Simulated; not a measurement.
# The cost of calculations on C5H7GeNO

C5H7GeNO (SMILES C=Cc1ocn[c]1[GeH3]) has 15 atoms, and is taken here as neutral and with spin multiplicity 1. A run at the CCSD(T)/def2-SVP level (165 basis functions) finished in 3.3 min, on 2 threads of an Arm Neoverse V1.

Neighbour distances include: Ge–C 1.95 Å, C–O 1.35 to 1.37 Å, C–N 1.29 to 1.39 Å, C–C 1.34 to 1.45 Å. Single points, computed with an electronic-structure code. Each one ran with 2 threads of an Arm Neoverse V1.

| Method | Basis | Energy (hartree) | Correlation energy (hartree) | Wall time | Notes |
| --- | --- | --- | --- | --- | --- |
| MP2 | def2-TZVPP (363 functions) | −2399.64638 | −1.47754 | 48 s | 16 frozen orbitals |
| CCSD(T) | def2-SVP (165 functions) | −2398.85730 | −1.31876 | 3.3 min | 16 frozen orbitals |

No ratio is drawn from the two times, since the runs differ in settings.

Another geometry was used too. Neighbour distances include: Ge–C 1.92 Å, C–O 1.34 to 1.36 Å, C–N 1.29 to 1.37 Å, C–C 1.33 to 1.44 Å. Single point, computed with an electronic-structure code. Settings: def2-SVP (165 functions); no search from other starts. r²SCAN-D4 took 5.4 s on 2 threads of an Arm Neoverse V1. Result: energy −2400.99020 hartree, HOMO–LUMO gap 3.81 eV.

The CCSD(T)/def2-SVP run was launched with `dft run input.yaml --threads 2 --pin off --max-ram 5220MiB --events-out events.jsonl --progress --plain --runs-dir runs`.

Each time is the wall time of a single run on a host shared with other jobs, which makes it rough. The times of the program are those of a development build of December 2026. Unless noted, its times include a search for a lower state from other starts. The results hold for the settings shown, and need not be converged.
